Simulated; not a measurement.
# Hf2TiCo9: results and run times by method

The system is a crystal of composition Hf2TiCo9. A relaxation of cell and atoms at the r²SCAN level (12 atoms, 12×12×6 k mesh) finished in 18 min, on 2 threads of a virtual AMD Turin (Zen 5).

Starting cell: 12 atoms, space group P-3m1, edges of 5.184, 5.184 and 6.349 Å, angles of 90°, 90° and 120°, 12.31 Å³ per atom. Relaxation of cell and atoms, run with an electronic-structure code. Further output: populations. Settings: plane waves to 500 eV with PAW; a 12×12×6 k mesh; spin-polarised. r²SCAN took 18 min on 2 threads of a virtual AMD Turin (Zen 5). Result: relaxed volume 12.35 Å³/atom, no gap, net moment 8.42 μB.

Starting cell: 12 atoms, space group P-3m1, edges of 5.125, 5.125 and 6.277 Å, angles of 90°, 90° and 120°, 11.90 Å³ per atom. Relaxation of cell and atoms, run with an electronic-structure code. Further output: populations and fields on a grid. Settings: plane waves to 420 eV with PAW; a 12×12×6 k mesh; spin-polarised. PBEsol took 13 min on 2 threads of an Intel Xeon 6975P-C (Granite Rapids). Result: relaxed volume 12.01 Å³/atom, no gap, net moment 7.93 μB.

The r²SCAN run was launched with `dft run input.yaml --threads 2 --pin off --max-ram 5120MiB --backend cpu --events-out ev --progress --plain --runs-dir out`.

Each time is the wall time of a single run on a shared host, where other jobs can slow it. The program was a development build of December 2026, and later builds may differ in speed. With spin, its times can include a search for a lower state. Some runs may not have reached the lowest state. The results hold for the settings shown, and need not be converged.
